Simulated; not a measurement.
# How long does CCSD(T) take for C4H5ClOSi?

C4H5ClOSi (SMILES O[Si]1(Cl)C=CC=C1) has 12 atoms, and is taken here as neutral and with spin multiplicity 1. A run at the CCSD(T)/def2-SVP level (131 basis functions) needed 11 s, on 2 threads of an Intel Xeon 6975P-C (Granite Rapids).

Neighbour distances include: Si–Cl 2.09 Å, Si–O 1.67 Å, Si–C 1.87 to 1.88 Å, C–C 1.36 to 1.49 Å. Single points, run with an electronic-structure code. Hardware for each run: 2 threads of an Intel Xeon 6975P-C (Granite Rapids).

| Method | Basis | Energy (hartree) | Correlation energy (hartree) | Wall time | Notes |
| --- | --- | --- | --- | --- | --- |
| MP2 | def2-TZVPP (309 functions) | −979.03762 | −1.16733 | 9.0 s | 15 frozen orbitals |
| CCSD(T) | def2-SVP (131 functions) | −978.34857 | −1.01128 | 11 s | 15 frozen orbitals |

No cost ratio is given, since the runs differ in settings.

Another geometry was used too. Neighbour distances include: Si–Cl 2.03 Å, Si–O 1.62 Å, Si–C 1.89 Å, C–C 1.34 to 1.46 Å. Single point, computed with an electronic-structure code. Settings: def2-SVP (131 functions); no search from other starts. r²SCAN-D4 took 1.5 s on 2 threads of an Intel Xeon 6975P-C (Granite Rapids). Result: energy −979.82321 hartree, HOMO–LUMO gap 3.34 eV.

The CCSD(T)/def2-SVP run was launched with `dft run input.yaml --threads 2 --pin off --max-ram 5220MiB --events-out events.jsonl --progress --plain --runs-dir runs`.

Each time is the wall time of a single run on a host shared with other jobs, which makes it rough. The program was a development build of December 2026, and later builds may differ in speed. Unless noted, its times include a search for a lower state from other starts. Results belong to these settings; their convergence is not shown here.
